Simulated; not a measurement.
# How long does HSE06 take for Hf32CHO63?

The system is a supercell of composition Hf32CHO63. A run at the HSE06 level (97 atoms, 1×1×1 k mesh) needed 81 s, on one NVIDIA H100 GPU and 4 threads of an AMD EPYC 7R13 (Zen 3), building on an earlier run. Every run below took under five minutes.

Cell: 97 atoms, edges of 10.589, 11.438 and 10.203 Å, angles of 90°, 90° and 62.4°, 11.29 Å³ per atom. Single points with forces, computed with an electronic-structure code. Settings: spin-polarised; total moment held. Hardware for each run: one NVIDIA H100 GPU and 4 threads of an AMD EPYC 7R13 (Zen 3).

| Method | Basis | k mesh | Gap (eV) | Largest force (eV/Å) | Net moment (μB) | Wall time | Notes |
| --- | --- | --- | --- | --- | --- | --- | --- |
| PBE | PAW (an earlier set), 420 eV | 2×2×2 shifted | 0.92 | 0.042 | 1.00 | 37 s | started from an earlier run; also populations, field gradients and analysis of states |
| r²SCAN | PAW (an earlier set), 500 eV | 1×1×1 | 1.54 | 0.265 | 1.00 | 7.2 s |  |
| HSE06 | PAW (an earlier set), 420 eV | 1×1×1 | 2.40 | 0.277 | 1.00 | 81 s | started from an earlier run; also populations, field gradients and analysis of states |

No ratio to PBE is drawn for r²SCAN or HSE06, since the runs differ in settings.

Times are wall-clock times, each measured once on a shared host, where other jobs can slow it. Other jobs may have used the GPU too. The times of the program are those of a development build of December 2026. With spin, its times can include a search for a lower state. Gaps lie between the cell's highest filled and lowest empty level on the k mesh. The results hold for the settings shown, and need not be converged.
